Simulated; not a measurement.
# C2H2BI: results and run times by method

C2H2BI has 6 atoms, and is taken here as neutral and with spin multiplicity 1. A run at the CCSD(T)/def2-TZVPP level (171 basis functions) took 73 s, on 2 threads of an Arm Neoverse V1. Every run below took under five minutes.

Neighbour distances include: B–I 2.11 Å, C–C 1.21 Å, B–C 1.49 Å, C–H 1.07 Å. Single points, computed with an electronic-structure code. Settings: def2-TZVPP (171 functions); core potential. Each run used 2 threads of an Arm Neoverse V1.

| Method | Energy (hartree) | Correlation energy (hartree) | HOMO–LUMO gap (eV) | Wall time | Notes |
| --- | --- | --- | --- | --- | --- |
| PBE-D4 | −399.81175 | – | – | 1.9 s |  |
| r²SCAN-D4 | −400.01595 | – | – | 4.0 s |  |
| B3LYP-D4 | −400.07664 | – | – | 2.8 s |  |
| PBE0-D4 | −399.84594 | – | 4.98 | 2.7 s |  |
| ωB97M-V | −399.90387 | – | – | 9.5 s |  |
| CCSD(T) | −399.15486 | −0.90864 | – | 73 s | 7 frozen orbitals |

At the same numerical settings on the same kind of machine, r²SCAN-D4 took about 2.2 times as long as PBE-D4, ωB97M-V about 5.1 times and CCSD(T) about 39 times.

The CCSD(T) run was launched with `dft run in.yaml --threads 2 --pin off --events-out ev --progress --plain --max-ram 4352MiB`.

Times are wall-clock times, each measured once on a host shared with other jobs, which makes it rough. The times of the program are those of a development build of December 2026. Unless noted, its times include a search for a lower state from other starts. Results belong to these settings; their convergence is not shown here.
